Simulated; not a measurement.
# C5H6Cl2Si: results and run times by method

C5H6Cl2Si (SMILES Cl[SiH](Cl)C1=CC=CC1) has 14 atoms, and is taken here as neutral and with spin multiplicity 3, which need not be its ground state. A run at the PBE0/def2-SVPD level (226 basis functions) needed 16 s, on 4 threads of an Arm Neoverse V2. Every run below took under a minute.

Neighbour distances include: Si–Cl 2.08 Å, Si–C 1.84 Å, C–C 1.35 to 1.52 Å, Si–H 1.48 Å. Single point, computed with an electronic-structure code. Settings: def2-SVPD (226 functions); unrestricted. PBE0 took 16 s on 4 threads of an Arm Neoverse V2. Result: energy −1402.85589 hartree.

Another geometry was used too. Neighbour distances include: Si–Cl 2.02 Å, Si–C 1.87 Å, C–C 1.34 to 1.50 Å, Si–H 1.46 Å. Single point, computed with an electronic-structure code. Settings: def2-SVP (154 functions); unrestricted; no search from other starts. r²SCAN-D4 took 6.3 s on 4 threads of an Arm Neoverse V2. Result: energy −1403.28928 hartree.

The PBE0/def2-SVPD run was launched with `dft run input.yaml --threads 4 --pin off --max-ram 7830MiB --events-out events.jsonl --progress --plain --runs-dir runs`.

Each time is the wall time of a single run on a host shared with other jobs, which makes it rough. The times of the program are those of a development build of December 2026. Unless noted, its times include a search for a lower state from other starts. The results hold for the settings shown, and need not be converged.
